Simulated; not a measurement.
# What PBE and HSE06 cost for W18Se35

The system is a supercell of composition W18Se35 with a charge of −1 per cell. A run at the HSE06 level (53 atoms, 1×1×1 shifted k mesh) finished in 3.1 min, on one NVIDIA H100 GPU and 2 threads of an AMD EPYC 7R13 (Zen 3), building on an earlier run. Every run below took under five minutes.

Cell: 53 atoms, edges of 9.750, 9.750 and 12.826 Å, angles of 90°, 90° and 120°, 19.92 Å³ per atom. Single points with forces, computed with an electronic-structure code. Settings: a 1×1×1 shifted k mesh; spin-polarised; total moment held. Hardware for each run: one NVIDIA H100 GPU and 2 threads of an AMD EPYC 7R13 (Zen 3).

| Method | Basis | Gap (eV) | Largest force (eV/Å) | Net moment (μB) | Wall time | Notes |
| --- | --- | --- | --- | --- | --- | --- |
| PBE | PAW (an earlier set), 550 eV | 0.18 | 0.009 | 1.00 | 11 s |  |
| r²SCAN | PAW (an earlier set), 500 eV | 0.38 | 0.404 | 1.00 | 17 s |  |
| HSE06 | PAW (an earlier set), 420 eV | – | 0.616 | – | 3.1 min | started from an earlier run; also populations, field gradients and analysis of states |

No ratio to PBE is drawn for r²SCAN or HSE06, since the runs differ in settings. At one k point in this cell, the results of HSE06 may be off.

Times are wall-clock times, each measured once on a host shared with other jobs, which makes it rough. Other jobs may have used the GPU too. The program was a development build of December 2026, and later builds may differ in speed. With spin, its times can include a search for a lower state. Gaps lie between the cell's highest filled and lowest empty level on the k mesh. The 1×1×1 mesh is coarse, and a denser one would cost more. Results belong to these settings; their convergence is not shown here.
